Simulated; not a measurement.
# What PBE and PBE0 cost for CH6CuNS

CH6CuNS has 10 atoms, and is taken here as neutral and with spin multiplicity 3, which need not be its ground state. A run at the PBE0-D4/def2-TZVP level (180 basis functions) finished in 7.5 s, on 4 threads of an Intel Xeon Platinum 8259CL (Cascade Lake).

Neighbour distances include: Cu–S 2.14 Å, Cu–N 1.96 Å, C–S 1.83 Å, N–H 1.02 Å. Single points, computed with an electronic-structure code. Settings: def2-TZVP (180 functions); unrestricted; no search from other starts. Each one ran with 4 threads of an Intel Xeon Platinum 8259CL (Cascade Lake).

| Method | Energy (hartree) | Wall time | Notes |
| --- | --- | --- | --- |
| PBE-D4 | −2134.65088 | 3.1 s | started from an earlier run |
| r²SCAN-D4 | −2135.08277 | 6.0 s | started from an earlier run |
| PBE0-D4 | −2134.67527 | 7.5 s |  |

No ratio to PBE-D4 is drawn for r²SCAN-D4 or PBE0-D4, because of different settings or a start from an earlier run.

The PBE0-D4 run was launched with `dft run in.yaml --threads 4 --pin off --events-out ev --progress --plain --max-ram 3916MiB`.

Each time is the wall time of a single run on a host shared with other jobs, which makes it rough. The program was a development build of December 2026, and later builds may differ in speed. The results hold for the settings shown, and need not be converged.
